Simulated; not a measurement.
Timings for ZrCl2F2: PBE, CCSD(T) and more

ZrCl2F2 has 5 atoms, and is taken here as neutral and with spin multiplicity 1. A run at the CCSD(T)/def2-TZVPP level (202 basis functions) needed 1.7 min, on 4 threads of an Arm Neoverse V1, building on an earlier run.

Neighbour distances: Zr–Cl 2.34 Å, Zr–F 1.89 Å. Single points, run with an electronic-structure code. Settings: no search from other starts; core potential; started from an earlier run. Each run used 4 threads of an Arm Neoverse V1.

Method     Basis                       Energy (hartree)  Correlation energy (hartree)  HOMO–LUMO gap (eV)  Wall time  Notes
PBE-D4     def2-TZVP (176 functions)   −1167.05890       –                             5.31                1.4 s
revPBE-D4  def2-TZVP (176 functions)   −1167.41235       –                             5.33                1.5 s
r²SCAN-D4  def2-TZVP (176 functions)   −1167.48933       –                             5.82                3.4 s
LC-ωPBE    def2-TZVP (176 functions)   −1167.24906       –                             12.55               1.9 s
PBE0-D4    def2-TZVP (176 functions)   −1167.09561       –                             7.51                1.9 s
ωB97M-V    def2-TZVP (176 functions)   −1167.42426       –                             11.88               7.0 s
MP2        def2-TZVP (176 functions)   −1166.04249       −1.17667                      –                   1.6 s      12 frozen orbitals
RPA@PBE    def2-TZVP (176 functions)   −1166.56537       −1.78817                      –                   3.1 s      12 frozen orbitals
CCSD(T)    def2-TZVPP (202 functions)  −1166.16360       −1.28928                      –                   1.7 min    12 frozen orbitals

No ratio to PBE-D4/def2-TZVP is drawn for the higher levels, because of different settings or a start from an earlier run.

Neighbour distances at the start: Zr–Cl 2.52 Å, Zr–F 1.98 Å. Geometry optimisations, computed with an electronic-structure code. Settings: def2-SVP (95 functions); core potential.

Method    Energy (hartree)  Dipole (D)  Wall time  Hardware
PBE       −1166.48407       0.11        20 s       1 thread, Arm Neoverse V2
r²SCAN    −1166.92129       0.17        29 s       2 threads, Arm Neoverse V2
B3LYP-D4  −1167.08088       0.04        37 s       1 thread, Arm Neoverse V1

No ratio to PBE is drawn for r²SCAN or B3LYP-D4, since the runs differ in hardware.

The CCSD(T)/def2-TZVPP run was launched with:
    dft run in.yaml --threads 4 --pin off --events-out ev --progress --plain --max-ram 3916MiB

Times are wall-clock times, each measured once on a host shared with other jobs, which makes it rough. The program was a development build of December 2026, and later builds may differ in speed. Unless noted, its times include a search for a lower state from other starts. Results belong to these settings; their convergence is not shown here.
